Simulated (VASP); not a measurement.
TbSb at 3 levels of theory: results, times and hardware

The system is a crystal of composition TbSb. A run at the r²SCAN level (2 atoms, 9×9×9 k mesh) took 21 min in VASP, with 1 MPI rank on an Intel Xeon 6975P-C (Granite Rapids).

Cell: 2 atoms, space group Fm-3m, edges of 4.363 Å, angles of 60°, 29.36 Å³ per atom. Single points with populations, run with VASP 6.6.1. Settings: spin-polarised.

Method  Basis                 k mesh  Gap (eV)  Pressure (GPa)  Net moment (μB)  Wall time  Hardware                                                 Notes
LDA     PAW (Sb, Tb), 600 eV  9×9×9   none      −2.4            5.93             8.7 min    1 MPI rank, AMD EPYC (Zen 5)
PBE     PAW (Sb, Tb), 520 eV  8×8×8   none      2.7             5.92             8.1 min    1 MPI rank, Intel Xeon Platinum 8488C (Sapphire Rapids)  also fields on a grid
r²SCAN  PAW (Sb, Tb), 900 eV  9×9×9   none      2.3             5.99             21 min     1 MPI rank, Intel Xeon 6975P-C (Granite Rapids)

No ratio to PBE is drawn for r²SCAN, since the runs differ in hardware and settings.

The r²SCAN run was launched with:
    mpirun -np 1 vasp_std > vasp.out

Times are wall-clock times, each measured once on a shared host, where other jobs can slow it. Some runs may not have reached the lowest state. Results belong to these settings; their convergence is not shown here.
